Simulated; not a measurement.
# The cost of calculations on C3H6CuNS

C3H6CuNS has 12 atoms, and is taken here as neutral and with spin multiplicity 3, which need not be its ground state. A run at the PBE0-D4/def2-TZVP level (242 basis functions) needed 35 s, on 4 threads of an Arm Neoverse V1. Every run below took under a minute.

Neighbour distances include: Cu–S 2.23 Å, Cu–C 1.86 Å, C–S 1.81 Å, C–N 1.16 Å. Single points, computed with an electronic-structure code. Settings: def2-TZVP (242 functions); unrestricted; no search from other starts. Each one ran with 4 threads of an Arm Neoverse V1.
- PBE-D4 (started from an earlier run): 8.5 s; energy −2210.71305 hartree
- r²SCAN-D4 (started from an earlier run): 19 s; energy −2211.20001 hartree
- PBE0-D4: 35 s; energy −2210.74165 hartree

No ratio to PBE-D4 is drawn for r²SCAN-D4 or PBE0-D4, because of different settings or a start from an earlier run.

The PBE0-D4 run was launched with `dft run in.yaml --threads 4 --pin off --events-out ev --progress --plain --max-ram 4787MiB`.

Times are wall-clock times, each measured once on a host shared with other jobs, which makes it rough. The program was a development build of December 2026, and later builds may differ in speed. The results hold for the settings shown, and need not be converged.
